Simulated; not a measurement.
# C24H14: results and run times by method

C24H14 has 38 atoms, and is taken here with a charge of +3 and with spin multiplicity 2. A run at the B3LYP/def2-TZVP level (828 basis functions) took 16 min, on 8 threads of an Arm Neoverse V1.

Neighbour distances: C–C 1.38 to 1.47 Å, C–H 1.09 to 1.10 Å. Single points, computed with an electronic-structure code. Settings: def2-TZVP (828 functions); unrestricted. Hardware for each run: 8 threads of an Arm Neoverse V1.

| Method | Energy (hartree) | Wall time |
| --- | --- | --- |
| PBE | −921.03248 | 2.5 min |
| B3LYP | −922.20334 | 16 min |
| PBE0 | −921.09597 | 16 min |

No ratio to PBE is drawn for B3LYP or PBE0, because of searches for a lower state.

The B3LYP run was launched with `dft run input.yaml --threads 8 --pin off --max-ram 20480MiB --backend cpu --events-out ev --progress --plain --runs-dir out`.

Each time is the wall time of a single run on a host shared with other jobs, which makes it rough. The program was a development build of December 2026, and later builds may differ in speed. Unless noted, its times include a search for a lower state from other starts. Results belong to these settings; their convergence is not shown here.
